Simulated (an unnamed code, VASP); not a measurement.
# How long does HSE06 take for Cs6Ca8Ge2F24?

The system is a supercell of composition Cs6Ca8Ge2F24. A run at the HSE06 level (40 atoms, 1×1×1 shifted k mesh) needed 15 s in the unnamed code, on one NVIDIA GB200 GPU and 8 threads of an Arm Neoverse V2.

Cell: 40 atoms, edges of 8.989 Å, angles of 90°, 18.16 Å³ per atom. Single points with forces, populations and analysis of states, computed with the unnamed code. Settings: a 1×1×1 shifted k mesh; spin-polarised; symmetry off. Each run used one NVIDIA GB200 GPU and 8 threads of an Arm Neoverse V2.
- r²SCAN (plane waves to 500 eV with PAW): 4.0 s; gap 1.88 eV, largest force 0.087 eV/Å, net moment 2.00 μB
- HSE06 (plane waves to 420 eV with PAW): 15 s; gap 2.52 eV, largest force 0.082 eV/Å, net moment 2.00 μB

No ratio is drawn from the two times, since the runs differ in settings.

Cell: 40 atoms, edges of 8.989 Å, angles of 90°, 18.16 Å³ per atom. Its atoms' positions may differ from those above. Single points with forces and stress, run with VASP 6.6.1. Settings: a 1×1×1 shifted k mesh; no spin polarisation; symmetry off. Hardware for each run: 1 MPI rank on an AMD EPYC (Zen 5).
- PBEsol (plane waves to 520 eV with PAW (Ca_sv, Cs_sv, F, Ge_d)): gap 0.70 eV, pressure 0.1 GPa, largest force 0.118 eV/Å
- r²SCAN (plane waves to 580 eV with PAW (Ca_sv, Cs_sv, F, Ge_d)): gap 0.94 eV, pressure 1.1 GPa, largest force 0.203 eV/Å
- HSE06 (plane waves to 520 eV with PAW (Ca_sv, Cs_sv, F, Ge_d); PRECFOCK = Fast): gap 1.68 eV, pressure 1.8 GPa, largest force 0.227 eV/Å

The gap is 0.98 eV wider with HSE06 than with PBEsol.

The HSE06 (unnamed code) run was launched with `dft run in.yaml --threads 8 --pin off --max-ram 118750MiB --runs-dir r --events-out ev --progress --plain --backend cuda --devices 0, --max-vram 170GiB`.

Times are wall-clock times, each measured once on a host shared with other jobs, which makes it rough. Other jobs may have used the GPU too. The unnamed code was a development build of December 2026, and later builds may differ in speed. With spin, its times can include a search for a lower state. Gaps lie between the cell's highest filled and lowest empty level on the k mesh. The 1×1×1 mesh is coarse, and a denser one would cost more. Results belong to these settings; their convergence is not shown here.
